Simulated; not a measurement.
What HF and r²SCAN cost for AlSiNH6Cl

AlSiNH6Cl (SMILES [AlH2][NH2+][SiH2]Cl) has 10 atoms, and is taken here with a charge of +1 and with spin multiplicity 1. A run at the r²SCAN-D4/def2-SVP level (98 basis functions) finished in 0.96 s, on 2 threads of an Intel Xeon 6975P-C (Granite Rapids).

Neighbour distances include: Si–Cl 1.97 Å, Si–N 1.93 Å, Al–N 1.93 Å, Si–H 1.46 Å. Single points, computed with an electronic-structure code. Each run used 2 threads of an Intel Xeon 6975P-C (Granite Rapids).

Method     Basis                    Energy (hartree)  HOMO–LUMO gap (eV)  Wall time  Notes
r²SCAN-D4  def2-SVP (98 functions)  −1049.83207       5.68                0.96 s     no search from other starts
HF         STO-3G (38 functions)    −1036.40353       –                   0.12 s

No cost ratio is given, since the runs differ in settings.

The r²SCAN-D4/def2-SVP run was launched with:
    dft run input.yaml --threads 2 --pin off --max-ram 4350MiB --events-out events.jsonl --progress --plain --runs-dir runs

Each time is the wall time of a single run on a host shared with other jobs, which makes it rough. The times of the program are those of a development build of December 2026. Unless noted, its times include a search for a lower state from other starts. Results belong to these settings; their convergence is not shown here.
